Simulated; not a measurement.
# C10H11BOs: results and run times by method

C10H11BOs has 23 atoms, and is taken here with a charge of +1 and with spin multiplicity 2. A run at the B3LYP-D4/def2-TZVP level (447 basis functions) needed 11 s, on one NVIDIA H100 GPU and 2 threads of an AMD EPYC 7R13 (Zen 3), building on an earlier run. Every run below took under a minute.

Neighbour distances include: Os–C 2.16 to 2.22 Å, Os–B 2.63 Å, C–C 1.43 to 1.46 Å, B–C 1.53 Å. Single points, computed with an electronic-structure code. Settings: def2-TZVP (447 functions); unrestricted; no search from other starts; density fitting; core potential. Each run used one NVIDIA H100 GPU and 2 threads of an AMD EPYC 7R13 (Zen 3).

| Method | Energy (hartree) | Wall time | Notes |
| --- | --- | --- | --- |
| PBE-D4 | −502.67074 | 11 s | started from an earlier run |
| B97M-V | −503.17512 | 15 s | started from an earlier run |
| r²SCAN-D4 | −502.95944 | 14 s | started from an earlier run |
| B3LYP-D4 | −503.20209 | 11 s | started from an earlier run |
| HSE06-D4 | −502.64067 | 17 s | started from an earlier run |
| PBE0-D4 | −502.66670 | 26 s |  |

No ratio to PBE-D4 is drawn for the higher levels, because of different settings or a start from an earlier run.

The B3LYP-D4 run was launched with `dft run in.yaml --threads 2 --pin off --events-out ev --progress --plain --max-ram 32768MiB --backend cuda --devices 0, --max-vram 18GiB`.

Each time is the wall time of a single run on a shared host, where other jobs can slow it. Other jobs may have used the GPU too. The times of the program are those of a development build of December 2026. The results hold for the settings shown, and need not be converged.
